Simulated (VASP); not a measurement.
# The cost of calculations on WAl30O48

The system is a supercell of composition WAl30O48 with a charge of −1 per cell. A run at the HSE06 level (79 atoms, 1×1×1 k mesh) finished in 37 min in VASP, with 8 MPI ranks on an Intel Xeon Platinum 8488C (Sapphire Rapids).

Cell: 79 atoms, edges of 10.361 Å, angles of 55.3°, 8.87 Å³ per atom. Single points with forces, stress and populations, run with VASP 6.6.1. Settings: a 1×1×1 k mesh; spin-polarised; total moment held.

| Method | Basis | Largest force (eV/Å) | Net moment (μB) | Wall time | Hardware | Notes |
| --- | --- | --- | --- | --- | --- | --- |
| PBE | PAW (Al, O, W_sv), 520 eV | 0.181 | 1.00 | 12 min | 1 MPI rank, AMD EPYC 9R14 (Zen 4) | also fields on a grid |
| r²SCAN | PAW (Al, O, W_sv), 580 eV | 0.297 | 1.00 | 6.9 min | 1 × NVIDIA H100 + 1 MPI rank, AMD EPYC 7R13 (Zen 3) | also fields on a grid |
| HSE06 | PAW (Al, O, W_sv), 520 eV | 0.456 | 1.00 | 37 min | 8 MPI ranks, Intel Xeon Platinum 8488C (Sapphire Rapids) | PRECFOCK = Fast; also field gradients |

No ratio to PBE is drawn for r²SCAN or HSE06, since the runs differ in hardware and settings. The times of r²SCAN and HSE06 include a first step with PBE, which took 3.0 min and 5.1 min.

Each step of the HSE06 run was launched with `mpirun -np 8 vasp_std > vasp.out`.

Each time is the wall time of a single run on a shared host, where other jobs can slow it. Other jobs may have used the GPU too. The 1×1×1 mesh is coarse, and a denser one would cost more. The results hold for the settings shown, and need not be converged.
